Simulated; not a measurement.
# Timings for PbTe: PBEsol and r²SCAN

The system is a periodic cell of composition PbTe. A relaxation of cell and atoms at the r²SCAN+rVV10 level (4 atoms, 6×6×4 k mesh) finished in 57 s, on 2 threads of an AMD EPYC 7R13 (Zen 3). Every run below took under five minutes.

Starting cell: 4 atoms, edges of 4.552, 4.552 and 6.453 Å, angles of 90°, 33.42 Å³ per atom. Relaxation of cell and atoms, computed with an electronic-structure code. Settings: plane waves to 500 eV with PAW; a 6×6×4 k mesh; no spin polarisation. r²SCAN+rVV10 took 57 s on 2 threads of an AMD EPYC 7R13 (Zen 3). Result: relaxed volume 34.19 Å³/atom, gap 1.02 eV.

Starting cell: 4 atoms, space group Cmc2_1, edges of 4.616, 4.616 and 7.539 Å, angles of 90°, 90° and 119.4°, 34.99 Å³ per atom. Relaxation of cell and atoms, run with an electronic-structure code. Settings: plane waves to 420 eV with PAW; a 6×6×4 k mesh; no spin polarisation. PBEsol took 2.5 min on 2 threads of an AMD EPYC 7R13 (Zen 3). Result: relaxed volume 33.42 Å³/atom, gap 0.64 eV.

The r²SCAN+rVV10 run was launched with `dft run input.yaml --threads 2 --pin off --max-ram 20275MiB --backend cpu --events-out ev --progress --plain --runs-dir out`.

Times are wall-clock times, each measured once on a shared host, where other jobs can slow it. The times of the program are those of a development build of December 2026. Gaps are read on the k mesh, which can miss the band edges. Results belong to these settings; their convergence is not shown here.
